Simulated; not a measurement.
# The cost of calculations on Na3B20

The system is a periodic cell of composition Na3B20. A relaxation of cell and atoms at the r²SCAN level (23 atoms, 6×6×8 k mesh) needed 4.1 min, on 4 threads of an Intel Xeon at 2.5 GHz (Skylake/Cascade Lake).

Starting cell: 23 atoms, space group Cmmm, edges of 9.738, 9.738 and 4.126 Å, angles of 90°, 90° and 146.1°, 9.48 Å³ per atom. Relaxations of cell and atoms, run with an electronic-structure code. Settings: no spin polarisation.

| Method | Basis | k mesh | Relaxed volume (Å³/atom) | Gap (eV) | Wall time | Hardware |
| --- | --- | --- | --- | --- | --- | --- |
| PBE | PAW, 420 eV | 8×8×10 | 9.58 | none | 85 s | 4 threads, Intel Xeon 6975P-C (Granite Rapids) |
| r²SCAN | PAW, 500 eV | 6×6×8 | 9.49 | none | 4.1 min | 4 threads, Intel Xeon at 2.5 GHz (Skylake/Cascade Lake) |

No cost ratio is given, since the runs differ in hardware and settings.

The r²SCAN run was launched with `dft run input.yaml --threads 4 --pin off --max-ram 8192MiB --backend cpu --events-out ev --progress --plain --runs-dir out`.

Times are wall-clock times, each measured once on a host shared with other jobs, which makes it rough. The program was a development build of December 2026, and later builds may differ in speed. Results belong to these settings; their convergence is not shown here.
